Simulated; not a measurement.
# What PBE and RPA@PBE cost for Si4O3

Si4O3 has 7 atoms, and is taken here as neutral and with spin multiplicity 1. A run at the RPA@PBE/def2-TZVP level (241 basis functions) took 12 s, on 4 threads of an Intel Xeon Platinum 8488C (Sapphire Rapids), building on an earlier run. Every run below took under a minute.

Neighbour distances: Si–Si 2.28 Å, Si–O 1.67 to 1.71 Å. Single points, computed with an electronic-structure code. Settings: def2-TZVP (241 functions); no search from other starts; started from an earlier run. Each run used 4 threads of an Intel Xeon Platinum 8488C (Sapphire Rapids).

| Method | Energy (hartree) | Correlation energy (hartree) | HOMO–LUMO gap (eV) | Dipole (D) | Wall time | Notes |
| --- | --- | --- | --- | --- | --- | --- |
| PBE-D4 | −1383.08951 | – | 0.11 | 0.42 | 2.0 s | also forces |
| r²SCAN-D4 | −1383.66663 | – | 0.23 | – | 3.0 s |  |
| B3LYP-D4 | −1383.97828 | – | 1.24 | – | 3.0 s |  |
| HSE06-D4 | −1383.12533 | – | 0.81 | – | 3.0 s |  |
| PBE0-D4 | −1383.15956 | – | 1.56 | – | 4.6 s |  |
| RPA@PBE | −1382.16378 | −1.74063 | – | – | 12 s | 23 frozen orbitals |

No ratio to PBE-D4 is drawn for the higher levels, since the runs differ in settings.

The RPA@PBE run was launched with `dft run in.yaml --threads 4 --pin off --events-out ev --progress --plain --max-ram 4787MiB`.

Each time is the wall time of a single run on a shared host, where other jobs can slow it. The program was a development build of December 2026, and later builds may differ in speed. The results hold for the settings shown, and need not be converged.
